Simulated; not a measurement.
# What HF and r²SCAN cost for B2SiHOCl

B2SiHOCl (SMILES O=BB=[SiH]Cl) has 6 atoms, and is taken here as neutral and with spin multiplicity 1. A run at the r²SCAN-D4/def2-SVP level (83 basis functions) needed 2.4 s, on 1 thread of an Arm Neoverse V2.

Neighbour distances include: Si–Cl 2.04 Å, B–Si 1.82 Å, B–O 1.20 Å, B–B 1.57 Å. Single points, computed with an electronic-structure code. Each run used 1 thread of an Arm Neoverse V2.
- r²SCAN-D4 (def2-SVP, 83 functions; no search from other starts): 2.4 s; energy −874.74565 hartree
- HF (STO-3G, 34 functions): 0.18 s; energy −863.30741 hartree

No cost ratio is given, since the runs differ in settings.

The r²SCAN-D4/def2-SVP run was launched with `dft run input.yaml --threads 1 --pin off --max-ram 2610MiB --events-out events.jsonl --progress --plain --runs-dir runs`.

Times are wall-clock times, each measured once on a shared host, where other jobs can slow it. The program was a development build of December 2026, and later builds may differ in speed. Unless noted, its times include a search for a lower state from other starts. Results belong to these settings; their convergence is not shown here.
